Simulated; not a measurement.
# CGe5: results and run times by method

CGe5 has 6 atoms, and is taken here with a charge of −1 and with spin multiplicity 2. A run at the PBE0-D4/def2-SVP level (174 basis functions) took 6.0 s, on 4 threads of an Intel Xeon 6975P-C (Granite Rapids), building on an earlier run. Every run below took under ten seconds.

Neighbour distances: Ge–Ge 2.53 to 2.72 Å, Ge–C 1.98 to 2.30 Å. Single points, computed with an electronic-structure code. Settings: def2-SVP (174 functions); unrestricted; no search from other starts; started from an earlier run. Each one ran with 4 threads of an Intel Xeon 6975P-C (Granite Rapids).

| Method | Energy (hartree) | Wall time |
| --- | --- | --- |
| PBE-D4 | −10420.31434 | 2.3 s |
| PBE0-D4 | −10420.55463 | 6.0 s |

No ratio is drawn from the two times, because of a start from an earlier run. The highest filled level lies above zero in at least one run, where the extra charge is then held only by the finite basis.

The PBE0-D4 run was launched with `dft run in.yaml --threads 4 --pin off --events-out ev --progress --plain --max-ram 4787MiB`.

Times are wall-clock times, each measured once on a host shared with other jobs, which makes it rough. The program was a development build of December 2026, and later builds may differ in speed. Results belong to these settings; their convergence is not shown here.
